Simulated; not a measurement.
Timings for Ag2I: PBE, PBE0 and more

Ag2I has 3 atoms, and is taken here as neutral and with spin multiplicity 2. A run at the PBE0-D4/def2-TZVP level (130 basis functions) finished in 6.0 s, on 4 threads of an Arm Neoverse N1, building on an earlier run.

Neighbour distances: Ag–I 2.63 Å. Single points, run with an electronic-structure code. Settings: def2-TZVP (130 functions); unrestricted; no search from other starts; core potential; started from an earlier run. Hardware for each run: 4 threads of an Arm Neoverse N1.

Method     Energy (hartree)  Wall time
PBE-D4     −591.75414        3.2 s
r²SCAN-D4  −591.94686        8.0 s
PBE0-D4    −591.73868        6.0 s

No ratio to PBE-D4 is drawn for r²SCAN-D4 or PBE0-D4, because of a start from an earlier run.

The PBE0-D4 run was launched with:
    dft run in.yaml --threads 4 --pin off --events-out ev --progress --plain --max-ram 3916MiB

Each time is the wall time of a single run on a host shared with other jobs, which makes it rough. The times of the program are those of a development build of December 2026. The results hold for the settings shown, and need not be converged.
